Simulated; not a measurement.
# What PBE and HSE06 cost for HfSnO4

The system is a crystal of composition HfSnO4. A run at the HSE06 level (12 atoms, 4×4×4 k mesh) finished in 1.9 min, on one NVIDIA H100 GPU and 2 threads of an AMD EPYC 7R13 (Zen 3). Every run below took under five minutes.

Cell: 12 atoms, space group P2/c, edges of 5.235, 4.829 and 5.740 Å, angles of 90°, 90° and 88.9°, 12.09 Å³ per atom. Single points with forces, stress and bands on a path, computed with an electronic-structure code. Settings: no spin polarisation. Each run used one NVIDIA H100 GPU and 2 threads of an AMD EPYC 7R13 (Zen 3).

| Method | Basis | k mesh | Gap (eV) | Pressure (GPa) | Largest force (eV/Å) | Wall time | Notes |
| --- | --- | --- | --- | --- | --- | --- | --- |
| PBE | PAW, 420 eV | 6×6×4 | 3.46 | 6.5 | 0.190 | 21 s | also fields on a grid |
| r²SCAN | PAW, 500 eV | 6×6×4 | 4.12 | 0.0 | 0.003 | 9.5 s |  |
| HSE06 | PAW, 420 eV | 4×4×4 | 5.25 | −0.6 | 0.144 | 1.9 min | also fields on a grid |
| PBE0 | PAW, 420 eV | 4×4×4 | 5.98 | −0.6 | 0.149 | 2.0 min |  |

No ratio to PBE is drawn for r²SCAN, HSE06 or PBE0, since the runs differ in settings.

Starting cell: 12 atoms, space group P2/c, edges of 5.290, 4.870 and 5.812 Å, angles of 90°, 90° and 89°, 12.48 Å³ per atom. Relaxation of cell and atoms, run with an electronic-structure code. Further output: fields on a grid. Settings: plane waves to 500 eV with PAW; a 4×6×4 k mesh; no spin polarisation. r²SCAN took 32 s on one NVIDIA H100 GPU and 2 threads of an AMD EPYC 7R13 (Zen 3). Result: relaxed volume 12.09 Å³/atom, gap 4.15 eV.

Each time is the wall time of a single run on a shared host, where other jobs can slow it. Other jobs may have used the GPU too. The program was a development build of December 2026, and later builds may differ in speed. Gaps are read on the k mesh, which can miss the band edges. Results belong to these settings; their convergence is not shown here.
